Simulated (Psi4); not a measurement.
# How long does HSE06 take for CH5OSi?

CH5OSi has 8 atoms, and is taken here with a charge of +1 and with spin multiplicity 1. A run at the HSE06/6-311+G** level (104 basis functions) took 58 s in Psi4, on 1 thread of an Intel Xeon Platinum 8259CL (Cascade Lake). Every run below took under a minute.

Neighbour distances: Si–O 1.62 Å, C–O 1.33 Å, Si–H 1.46 Å, C–H 1.07 Å. Single points, run with Psi4 1.11. Each run used 1 thread of an Intel Xeon Platinum 8259CL (Cascade Lake).

| Method | Basis | Energy (hartree) | HOMO–LUMO gap (eV) | Wall time | Notes |
| --- | --- | --- | --- | --- | --- |
| HF | 3-21G (41 functions) | −402.10316 | 12.51 | 2.4 s | also forces |
| B3LYP | 6-31G* (59 functions) | −405.50488 | 4.49 | 17 s | Cartesian functions; also forces |
| HSE06 | 6-311+G** (104 functions) | −405.30425 | 4.06 | 58 s |  |

No ratio to HF/3-21G is drawn for B3LYP/6-31G* or HSE06/6-311+G**, since the runs differ in settings.

The HSE06/6-311+G** run was launched with `psi4 --qcschema job.json -n 1 --memory 1600MB`.

Each time is the wall time of a single run on a shared host, where other jobs can slow it. The results hold for the settings shown, and need not be converged.
